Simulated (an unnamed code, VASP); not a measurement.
# Timings for TiSi12N16: PBE, HSE06 and more

The system is a supercell of composition TiSi12N16. A run at the HSE06 level (29 atoms, 1×1×1 shifted k mesh) finished in 3.0 min in VASP, with 1 MPI rank on an Intel Xeon 6975P-C (Granite Rapids).

Cell: 29 atoms, edges of 7.663, 7.663 and 5.852 Å, angles of 90°, 90° and 120°, 10.26 Å³ per atom. Single points with forces and stress, run with VASP 6.6.1. Settings: a 1×1×1 shifted k mesh; no spin polarisation; symmetry off.

| Method | Basis | Pressure (GPa) | Largest force (eV/Å) | Wall time | Hardware | Notes |
| --- | --- | --- | --- | --- | --- | --- |
| PBE | PAW (N, Si, Ti_sv), 520 eV | 2.7 | 0.015 | 52 s | 1 MPI rank, Intel Xeon 6975P-C (Granite Rapids) | also fields on a grid |
| r²SCAN | PAW (N, Si, Ti_sv), 580 eV | −2.6 | 0.142 | 2.1 min | 1 MPI rank, Intel Xeon Platinum 8559C (Emerald Rapids) | also fields on a grid |
| HSE06 | PAW (N, Si, Ti_sv), 520 eV | −4.9 | 0.085 | 3.0 min | 1 MPI rank, Intel Xeon 6975P-C (Granite Rapids) | PRECFOCK = Fast |

No ratio to PBE is drawn for r²SCAN or HSE06, since the runs differ in hardware or settings. The times of r²SCAN and HSE06 include a first step with PBE, which took 37 s and 48 s.

The cell is the same as above. Single points with forces, computed with the unnamed code. Settings: a 1×1×1 shifted k mesh; no spin polarisation. Each one ran with 8 threads of an Arm Neoverse V1.

| Method | Basis | Gap (eV) | Largest force (eV/Å) |
| --- | --- | --- | --- |
| LDA | PAW (an earlier set), 420 eV | 0.19 | 0.199 |
| r²SCAN | PAW (an earlier set), 500 eV | 0.70 | 0.125 |
| HSE06 | PAW (an earlier set), 420 eV | 1.74 | 0.092 |

The gap is 1.55 eV wider with HSE06 than with LDA.

Each step of the HSE06 (VASP) run was launched with `mpirun -np 1 vasp_std > vasp.out`.

Times are wall-clock times, each measured once on a shared host, where other jobs can slow it. The unnamed code was a development build of December 2026. Gaps lie between the cell's highest filled and lowest empty level on the k mesh. The 1×1×1 mesh is coarse, and a denser one would cost more. Results belong to these settings; their convergence is not shown here.
